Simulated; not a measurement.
# Timings for SiAs: PBE, CCSDT(Q) and more

SiAs has 2 atoms, and is taken here with a charge of +1 and with spin multiplicity 3, which need not be its ground state. A run at the CCSDT(Q)/cc-pVTZ level (77 basis functions) needed 45 s, on 1 thread of an Intel Xeon 6975P-C (Granite Rapids).

Neighbour distances: Si–As 2.32 Å. Single points, computed with an electronic-structure code.

| Method | Basis | Energy (hartree) | Correlation energy (hartree) | Wall time | Hardware | Notes |
| --- | --- | --- | --- | --- | --- | --- |
| PBE | cc-pVTZ (77 functions) | −2524.55808 | – | 2.0 s | 1 thread, Intel Xeon 6975P-C (Granite Rapids) | unrestricted |
| r²SCAN | cc-pVTZ (77 functions) | −2524.99528 | – | 8.5 s | 1 thread, Intel Xeon 6975P-C (Granite Rapids) | unrestricted |
| HF | cc-pVTZ (77 functions) | −2522.86531 | – | 6.5 s | 1 thread, Intel Xeon 6975P-C (Granite Rapids) | unrestricted |
| B3LYP | cc-pVTZ (77 functions) | −2525.09987 | – | 1.9 s | 1 thread, Intel Xeon 6975P-C (Granite Rapids) | unrestricted |
| PBE0 | cc-pVTZ (77 functions) | −2524.64395 | – | 4.0 s | 1 thread, Intel Xeon 6975P-C (Granite Rapids) | unrestricted |
| ωB97M-V | cc-pVTZ (77 functions) | −2524.90476 | – | 14 s | 1 thread, Intel Xeon 6975P-C (Granite Rapids) | unrestricted |
| B2PLYP | cc-pVTZ (77 functions) | −2524.51046 | – | 7.0 s | 1 thread, Intel Xeon 6975P-C (Granite Rapids) | 19 frozen orbitals; unrestricted |
| RPA@PBE | cc-pVTZ (77 functions) | −2523.15714 | −0.32279 | 4.0 s | 1 thread, Intel Xeon 6975P-C (Granite Rapids) | 19 frozen orbitals; unrestricted |
| SC-NEVPT2(8,5) | 6-31G* (54 functions) | −2522.60278 | – | 3.9 s | 1 thread, Intel Xeon 6975P-C (Granite Rapids) | frozen core; restricted open-shell; density fitting |
| CCSD(T) | cc-pVTZ (77 functions) | −2523.05659 | −0.19590 | 11 s | 1 thread, Intel Xeon 6975P-C (Granite Rapids) | 19 frozen orbitals; restricted open-shell |
| CCSD(T) | def2-QZVPP (159 functions) | −2523.07263 | −0.20641 | 2.1 min | 1 thread, Arm Neoverse V1 | 19 frozen orbitals; restricted open-shell |
| CCSDT(Q) | cc-pVTZ (77 functions) | −2523.05881 | −0.19813 | 45 s | 1 thread, Intel Xeon 6975P-C (Granite Rapids) | 19 frozen orbitals; restricted open-shell |
| CCSDTQ | cc-pVDZ (45 functions) | −2522.94390 | −0.16501 | 11 s | 1 × NVIDIA H100 + 2 threads, AMD EPYC 7R13 (Zen 3) | 19 frozen orbitals; restricted open-shell |
| full CI | cc-pVDZ (45 functions) | −2522.94391 | – | 20 s | 1 × NVIDIA H100 + 2 threads, AMD EPYC 7R13 (Zen 3) | 19 frozen orbitals; restricted open-shell |

No ratio to PBE/cc-pVTZ is drawn for the higher levels, because of different hardware or settings or searches for a lower state. CCSDT(Q)/cc-pVTZ lies 2.22 millihartree below CCSD(T)/cc-pVTZ.

Another geometry was used too. Neighbour distances: Si–As 2.34 Å. Single points, run with an electronic-structure code. Settings: unrestricted.

| Method | Basis | Energy (hartree) | Correlation energy (hartree) | Wall time | Hardware | Notes |
| --- | --- | --- | --- | --- | --- | --- |
| PBE | cc-pVTZ (77 functions) | −2524.55828 | – | 4.3 s | 1 thread, AMD EPYC 7R43 (Zen 3) |  |
| MP2 | cc-pVDZ (45 functions) | −2522.91807 | −0.13523 | 1.5 s | 1 thread, Arm Neoverse V2 | 14 frozen orbitals; no search from other starts; also forces |

No cost ratio is given, since the runs differ in hardware and settings.

The CCSDT(Q)/cc-pVTZ run was launched with `dft run in.yaml --threads 1 --pin off --events-out ev --progress --plain --max-ram 2393MiB`.

Times are wall-clock times, each measured once on a shared host, where other jobs can slow it. Other jobs may have used the GPU too. The times of the program are those of a development build of December 2026. Unless noted, its times include a search for a lower state from other starts. Results belong to these settings; their convergence is not shown here.
